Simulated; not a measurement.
# How long does r²SCAN take for SrY2S4?

The system is a crystal of composition SrY2S4. A relaxation of cell and atoms at the r²SCAN+rVV10 level (7 atoms, 6×6×6 k mesh) took 54 s, on 4 threads of an Arm Neoverse V1.

Starting cell: 7 atoms, space group I4/mmm, edges of 5.902 Å, angles of 108.9°, 108.9° and 110.6°, 22.61 Å³ per atom. Relaxation of cell and atoms, run with an electronic-structure code. Settings: plane waves to 500 eV with PAW; a 6×6×6 k mesh; no spin polarisation. r²SCAN+rVV10 took 54 s on 4 threads of an Arm Neoverse V1. Result: relaxed volume 23.40 Å³/atom, no gap.

Starting cell: 7 atoms, space group I4/mmm, edges of 6.479 Å, angles of 104.6°, 104.6° and 119.7°, 29.18 Å³ per atom. Relaxation of cell and atoms, run with an electronic-structure code. Settings: plane waves to 420 eV with PAW; a 4×4×4 k mesh; no spin polarisation. PBEsol took 15 s on 4 threads of an Arm Neoverse V1. Result: relaxed volume 22.61 Å³/atom, no gap.

The r²SCAN+rVV10 run was launched with `dft run input.yaml --threads 4 --pin off --max-ram 4608MiB --backend cpu --events-out ev --progress --plain --runs-dir out`.

Each time is the wall time of a single run on a shared host, where other jobs can slow it. The times of the program are those of a development build of December 2026. The results hold for the settings shown, and need not be converged.
